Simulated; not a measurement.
# The cost of calculations on AgCu3O2

The system is a crystal of composition AgCu3O2. A relaxation of cell and atoms at the r²SCAN+U level (12 atoms, 8×8×8 k mesh) finished in 10 min, on 2 threads of an Intel Xeon 6975P-C (Granite Rapids).

Starting cell: 12 atoms, space group Imma, edges of 6.215 Å, angles of 60°, 14.14 Å³ per atom. Relaxation of cell and atoms, computed with an electronic-structure code. Settings: plane waves to 500 eV with PAW; an 8×8×8 k mesh; no spin polarisation. r²SCAN+U (U = 4 eV on Cu) took 10 min on 2 threads of an Intel Xeon 6975P-C (Granite Rapids). Result: relaxed volume 14.17 Å³/atom, gap 0.73 eV.

Starting cell: 12 atoms, space group Imma, edges of 6.295 Å, angles of 60°, 14.70 Å³ per atom. Relaxation of cell and atoms, run with an electronic-structure code. Further output: fields on a grid. Settings: plane waves to 420 eV with PAW; an 8×8×8 k mesh; no spin polarisation. PBE+U (U = 4 eV on Cu) took 6.2 min on 2 threads of an Intel Xeon 6975P-C (Granite Rapids). Result: relaxed volume 14.76 Å³/atom, gap 0.37 eV.

The r²SCAN+U run was launched with `dft run input.yaml --threads 2 --pin off --max-ram 5120MiB --backend cpu --events-out ev --progress --plain --runs-dir out`.

Times are wall-clock times, each measured once on a host shared with other jobs, which makes it rough. The times of the program are those of a development build of December 2026. Gaps are read on the k mesh, which can miss the band edges. The results hold for the settings shown, and need not be converged.
